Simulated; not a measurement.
# GaSi63C64H at 3 levels of theory: results, times and hardware

The system is a supercell of composition GaSi63C64H with a charge of +1 per cell. A run at the HSE06 level (129 atoms, 1×1×1 shifted k mesh) took 90 s, on one NVIDIA H100 GPU and 4 threads of an AMD EPYC 7R13 (Zen 3), building on an earlier run. Every run below took under five minutes.

Cell: 129 atoms, edges of 12.388 Å, angles of 60°, 10.42 Å³ per atom. Single points with forces, computed with an electronic-structure code. Settings: spin-polarised; total moment held. Hardware for each run: one NVIDIA H100 GPU and 4 threads of an AMD EPYC 7R13 (Zen 3).
- PBE (plane waves to 420 eV with PAW (an earlier set); 2×2×2 shifted mesh; started from an earlier run; also populations, field gradients and analysis of states): 37 s; no gap, largest force 0.263 eV/Å, net moment 1.00 μB
- r²SCAN (plane waves to 500 eV with PAW (an earlier set); 2×2×2 shifted mesh): 14 s; no gap, largest force 0.231 eV/Å, net moment 1.00 μB
- HSE06 (plane waves to 420 eV with PAW (an earlier set); 1×1×1 shifted mesh; started from an earlier run; also populations, field gradients and analysis of states): 90 s; largest force 0.244 eV/Å

No ratio to PBE is drawn for r²SCAN or HSE06, since the runs differ in settings. At one k point in this cell, the results of HSE06 may be off.

Times are wall-clock times, each measured once on a host shared with other jobs, which makes it rough. Other jobs may have used the GPU too. The times of the program are those of a development build of December 2026. With spin, its times can include a search for a lower state. The results hold for the settings shown, and need not be converged.
